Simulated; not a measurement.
# The cost of calculations on Si2H2SO

Si2H2SO (SMILES [O-][SiH2][Si]#[S+]) has 6 atoms, and is taken here as neutral and with spin multiplicity 1. A run at the r²SCAN-D4/def2-SVP level (78 basis functions) took 1.5 s, on 2 threads of an Intel Xeon Platinum 8488C (Sapphire Rapids).

Neighbour distances: Si–S 1.99 Å, Si–Si 2.49 Å, Si–O 1.52 Å, Si–H 1.47 Å. Single points, computed with an electronic-structure code. Hardware for each run: 2 threads of an Intel Xeon Platinum 8488C (Sapphire Rapids).

| Method | Basis | Energy (hartree) | Wall time | Notes |
| --- | --- | --- | --- | --- |
| r²SCAN-D4 | def2-SVP (78 functions) | −1053.10616 | 1.5 s | no search from other starts |
| HF | STO-3G (34 functions) | −1039.23211 | 0.30 s |  |

No cost ratio is given, since the runs differ in settings.

The r²SCAN-D4/def2-SVP run was launched with `dft run input.yaml --threads 2 --pin off --max-ram 4350MiB --events-out events.jsonl --progress --plain --runs-dir runs`.

Times are wall-clock times, each measured once on a host shared with other jobs, which makes it rough. The times of the program are those of a development build of December 2026. Unless noted, its times include a search for a lower state from other starts. Results belong to these settings; their convergence is not shown here.
